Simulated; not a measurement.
# CH4FGeIn: results and run times by method

CH4FGeIn has 8 atoms, and is taken here as neutral and with spin multiplicity 1. A run at the CCSD(T)/def2-SVP level (106 basis functions) finished in 15 s, on 2 threads of an Intel Xeon Platinum 8488C (Sapphire Rapids). Every run below took under a minute.

Neighbour distances include: In–Ge 3.08 Å, In–F 2.22 Å, Ge–F 1.96 Å, Ge–C 2.02 Å. Single points, computed with an electronic-structure code. Settings: core potential. Each run used 2 threads of an Intel Xeon Platinum 8488C (Sapphire Rapids).

| Method | Basis | Energy (hartree) | Correlation energy (hartree) | HOMO–LUMO gap (eV) | Dipole (D) | Wall time | Notes |
| --- | --- | --- | --- | --- | --- | --- | --- |
| PBE0 | def2-TZVPD (223 functions) | −2407.20393 | – | 4.30 | 2.88 | 11 s | also forces |
| MP2 | def2-TZVPP (216 functions) | −2405.27947 | −0.96008 | – | – | 8.4 s | 15 frozen orbitals |
| CCSD(T) | def2-SVP (106 functions) | −2404.56245 | −0.68196 | – | – | 15 s | 15 frozen orbitals |

No ratio to PBE0/def2-TZVPD is drawn for MP2/def2-TZVPP or CCSD(T)/def2-SVP, since the runs differ in settings.

The CCSD(T)/def2-SVP run was launched with `dft run input.yaml --threads 2 --pin off --max-ram 4350MiB --events-out events.jsonl --progress --plain --runs-dir runs`.

Each time is the wall time of a single run on a shared host, where other jobs can slow it. The program was a development build of December 2026, and later builds may differ in speed. Unless noted, its times include a search for a lower state from other starts. The results hold for the settings shown, and need not be converged.
